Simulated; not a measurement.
# C4H9FSSi: results and run times by method

C4H9FSSi (SMILES FCCC1CS[SiH2]1) has 16 atoms, and is taken here as neutral and with spin multiplicity 1. A run at the r²SCAN-D4/def2-SVP level (151 basis functions) finished in 2.7 s, on 4 threads of an Arm Neoverse V1. Every run below took under ten seconds.

Neighbour distances include: Si–S 2.16 Å, C–S 1.84 Å, Si–C 1.92 Å, C–F 1.38 Å. Single points, computed with an electronic-structure code. Each run used 4 threads of an Arm Neoverse V1.
- r²SCAN-D4 (def2-SVP, 151 functions; no search from other starts): 2.7 s; energy −944.77267 hartree
- HF (STO-3G, 52 functions): 0.22 s; energy −931.70953 hartree

No cost ratio is given, since the runs differ in settings.

The r²SCAN-D4/def2-SVP run was launched with `dft run input.yaml --threads 4 --pin off --max-ram 7830MiB --events-out events.jsonl --progress --plain --runs-dir runs`.

Each time is the wall time of a single run on a host shared with other jobs, which makes it rough. The times of the program are those of a development build of December 2026. Unless noted, its times include a search for a lower state from other starts. Results belong to these settings; their convergence is not shown here.
